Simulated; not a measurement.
Timings for BSiOF2: PBE0, CCSD(T) and more

BSiOF2 (SMILES F[B-]1=[Si](F)O1) has 5 atoms, and is taken here with a charge of −1 and with spin multiplicity 1. A run at the CCSD(T)/def2-SVPD level (113 basis functions) needed 8.7 s, on 2 threads of an Arm Neoverse V2.

Neighbour distances include: Si–F 1.74 Å, Si–O 1.91 Å, B–Si 1.98 Å, B–F 1.37 Å. Single points, run with an electronic-structure code. Each run used 2 threads of an Arm Neoverse V2.

Method   Basis                        Energy (hartree)  Correlation energy (hartree)  HOMO–LUMO gap (eV)  Wall time  Notes
PBE0     def2-TZVPD (200 functions)   −589.15672        –                             4.32                3.3 s      also forces
MP2      def2-TZVPPD (205 functions)  −588.60763        −0.95228                      –                   2.8 s      9 frozen orbitals
CCSD(T)  def2-SVPD (113 functions)    −588.00174        −0.80388                      –                   8.7 s      9 frozen orbitals

No ratio to PBE0/def2-TZVPD is drawn for MP2/def2-TZVPPD or CCSD(T)/def2-SVPD, since the runs differ in settings.

The CCSD(T)/def2-SVPD run was launched with:
    dft run input.yaml --threads 2 --pin off --max-ram 4350MiB --events-out events.jsonl --progress --plain --runs-dir runs

Each time is the wall time of a single run on a shared host, where other jobs can slow it. The program was a development build of December 2026, and later builds may differ in speed. Unless noted, its times include a search for a lower state from other starts. The results hold for the settings shown, and need not be converged.
